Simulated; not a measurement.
# C5H4Cl2F2 at 2 levels of theory: results, times and hardware

C5H4Cl2F2 (SMILES FC(F)C1=C(Cl)C1CCl) has 13 atoms, and is taken here as neutral and with spin multiplicity 1. A run at the r²SCAN-D4/def2-SVP level (154 basis functions) needed 2.5 s, on 4 threads of an Arm Neoverse V1.

Neighbour distances: C–Cl 1.66 to 1.79 Å, C–F 1.36 Å, C–C 1.31 to 1.52 Å, C–H 1.09 to 1.10 Å. Single points, run with an electronic-structure code. Hardware for each run: 4 threads of an Arm Neoverse V1.
- r²SCAN-D4 (def2-SVP, 154 functions; no search from other starts): 2.5 s; energy −1312.09181 hartree
- HF (STO-3G, 57 functions): 0.26 s; energy −1294.46829 hartree

No ratio is drawn from the two times, since the runs differ in settings.

The r²SCAN-D4/def2-SVP run was launched with `dft run input.yaml --threads 4 --pin off --max-ram 7830MiB --events-out events.jsonl --progress --plain --runs-dir runs`.

Each time is the wall time of a single run on a host shared with other jobs, which makes it rough. The times of the program are those of a development build of December 2026. Unless noted, its times include a search for a lower state from other starts. Results belong to these settings; their convergence is not shown here.
